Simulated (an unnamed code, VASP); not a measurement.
# What r²SCAN cost for ZnSnS3

The system is a crystal of composition ZnSnS3. A relaxation of cell and atoms at the r²SCAN+rVV10 level (5 atoms, 6×6×6 k mesh) took 19 s in the unnamed code, on 2 threads of an AMD EPYC 7R13 (Zen 3).

Starting cell: 5 atoms, space group Pm-3m, edges of 4.932 Å, angles of 90°, 23.99 Å³ per atom. Relaxation of cell and atoms, run with the unnamed code. Settings: plane waves to 500 eV with PAW; a 6×6×6 k mesh; no spin polarisation. r²SCAN+rVV10 took 19 s on 2 threads of an AMD EPYC 7R13 (Zen 3). Result: relaxed volume 23.91 Å³/atom, no gap.

The cell is the same as at the start above. Single point, run with VASP 6.6.1. Settings: plane waves to 500 eV with PAW (S, Sn_d, Zn); a 4×4×4 k mesh; no spin polarisation; PBEsol with 1 MPI rank on an Intel Xeon. Result: no gap, pressure 0.0 GPa.

The r²SCAN+rVV10 run was launched with `dft run input.yaml --threads 2 --pin off --max-ram 29491MiB --backend cpu --events-out ev --progress --plain --runs-dir out`.

Times are wall-clock times, each measured once on a shared host, where other jobs can slow it. The unnamed code was a development build of December 2026, and later builds may differ in speed. The results hold for the settings shown, and need not be converged.
